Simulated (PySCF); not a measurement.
# Timings for C4H4F3NOSi: PBE0, B3LYP and more

C4H4F3NOSi (SMILES N#CC1(OC(F)(F)F)C[SiH2]1) has 14 atoms, and is taken here as neutral and with spin multiplicity 1. An NMR calculation at the B3LYP/pcSseg-1 level (197 basis functions) needed 29 s in PySCF, on 1 thread of an Arm Neoverse V1.

Neighbour distances include: Si–C 1.88 to 1.94 Å, C–F 1.33 to 1.36 Å, C–O 1.31 to 1.44 Å, C–N 1.15 Å. NMR calculations, computed with PySCF 2.14.0 (with in-house routines). Settings: density fitting. Hardware for each run: 1 thread of an Arm Neoverse V1.

| Method | Basis | Mean C shielding (ppm) | Mean H shielding (ppm) | HOMO–LUMO gap (eV) | Wall time | Notes |
| --- | --- | --- | --- | --- | --- | --- |
| B3LYP | pcSseg-1 (197 functions) | 101.5 | 29.32 | 6.40 | 29 s |  |
| PBE0 | pcSseg-1 (197 functions) | 107.3 | 29.14 | 6.81 | 31 s | also field gradients |
| WP04 | ANO-RCC-VDZP (164 functions) | 102.5 | 29.58 | 6.08 | 45 s |  |

No ratio to B3LYP/pcSseg-1 is drawn for PBE0/pcSseg-1 or WP04/ANO-RCC-VDZP, since the runs differ in settings.

Times are wall-clock times, each measured once on a shared host, where other jobs can slow it. Results belong to these settings; their convergence is not shown here.
